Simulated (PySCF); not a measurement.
# C6H18N2Si at 2 levels of theory: results, times and hardware

C6H18N2Si (SMILES CCN[Si](C)(C)NCC) has 27 atoms, and is taken here as neutral and with spin multiplicity 1. An NMR calculation at the PBE0/pcSseg-1 level (250 basis functions) needed 2.8 min in PySCF, on 1 thread of an AMD EPYC. Every run below took under five minutes.

Neighbour distances include: Si–N 1.73 to 1.74 Å, Si–C 1.88 Å, C–N 1.44 Å, C–C 1.52 Å. NMR calculations, run with PySCF 2.14.0 (with in-house routines). Settings: pcSseg-1 (250 functions); density fitting. Each run used 1 thread of an AMD EPYC.

| Method | Mean C shielding (ppm) | Mean H shielding (ppm) | HOMO–LUMO gap (eV) | Wall time | Notes |
| --- | --- | --- | --- | --- | --- |
| PBE0 | 163.5 | 30.35 | 7.28 | 2.8 min | also field gradients and fields on a grid |
| ωB97X-D | 163.7 | 30.48 | 10.95 | 2.6 min |  |

No ratio is drawn from the two times, since the runs differ in settings.

Times are wall-clock times, each measured once on a shared host, where other jobs can slow it. Results belong to these settings; their convergence is not shown here.
